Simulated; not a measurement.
# How long does CCSD(T) take for InGeSiH3?

InGeSiH3 (SMILES [SiH2]=[GeH][In]) has 6 atoms, and is taken here as neutral and with spin multiplicity 1. A run at the CCSD(T)/def2-TZVP level (153 basis functions) needed 32 s, on 2 threads of an Intel Xeon Platinum 8259CL (Cascade Lake). Every run below took under a minute.

Neighbour distances: In–Ge 2.80 Å, Ge–Si 2.27 Å, Ge–H 1.64 Å, Si–H 1.50 Å. Single points, computed with an electronic-structure code. Settings: core potential. Hardware for each run: 2 threads of an Intel Xeon Platinum 8259CL (Cascade Lake).

| Method | Basis | Energy (hartree) | Correlation energy (hartree) | HOMO–LUMO gap (eV) | Dipole (D) | Wall time | Notes |
| --- | --- | --- | --- | --- | --- | --- | --- |
| PBE0 | def2-TZVPD (180 functions) | −2558.04240 | – | 2.88 | 2.42 | 6.9 s | also forces |
| CCSD(T) | def2-TZVP (153 functions) | −2555.91431 | −0.68272 | – | – | 32 s | 18 frozen orbitals |

No ratio is drawn from the two times, since the runs differ in settings.

Another geometry was used too. Neighbour distances: In–Ge 2.79 Å, Ge–Si 2.26 Å, Ge–H 1.71 Å, Si–H 1.48 Å. Single point, run with an electronic-structure code. Settings: def2-SVP (91 functions); no search from other starts; core potential. r²SCAN-D4 took 1.8 s on 2 threads of an Intel Xeon Platinum 8259CL (Cascade Lake). Result: energy −2558.09547 hartree, HOMO–LUMO gap 1.72 eV.

The CCSD(T)/def2-TZVP run was launched with `dft run input.yaml --threads 2 --pin off --max-ram 4350MiB --events-out events.jsonl --progress --plain --runs-dir runs`.

Times are wall-clock times, each measured once on a host shared with other jobs, which makes it rough. The program was a development build of December 2026, and later builds may differ in speed. Unless noted, its times include a search for a lower state from other starts. The results hold for the settings shown, and need not be converged.
